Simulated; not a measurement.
RhS2: results and run times by method

The system is a crystal of composition RhS2. A run at the r²SCAN+U level (3 atoms, 6×6×5 k mesh) finished in 38 s, on 4 threads of an Arm Neoverse N1.

Cell: 3 atoms, space group C2/m, edges of 3.619, 3.619 and 4.351 Å, angles of 90°, 90° and 63°, 16.92 Å³ per atom. Single points with forces, stress and populations, computed with an electronic-structure code. Settings: a 6×6×5 k mesh; spin-polarised.

Method    Basis        Gap (eV)  Pressure (GPa)  Largest force (eV/Å)  Wall time  Hardware                    Notes
LDA+U     PAW, 420 eV  none      −13.8           1.305                 4.5 s      2 threads, Arm Neoverse N1  U = 7 eV on Rh; total moment held
r²SCAN+U  PAW, 500 eV  none      −7.8            1.474                 38 s       4 threads, Arm Neoverse N1  U = 1 eV on Rh; also fields on a grid

No cost ratio is given, since the runs differ in hardware and settings. The forces show that the atoms are well away from equilibrium.

The r²SCAN+U run was launched with:
    dft run input.yaml --threads 4 --pin off --max-ram 6144MiB --backend cpu --events-out ev --progress --plain --runs-dir out

Each time is the wall time of a single run on a host shared with other jobs, which makes it rough. The program was a development build of December 2026, and later builds may differ in speed. With spin, its times can include a search for a lower state. Some runs may not have reached the lowest state. The results hold for the settings shown, and need not be converged.
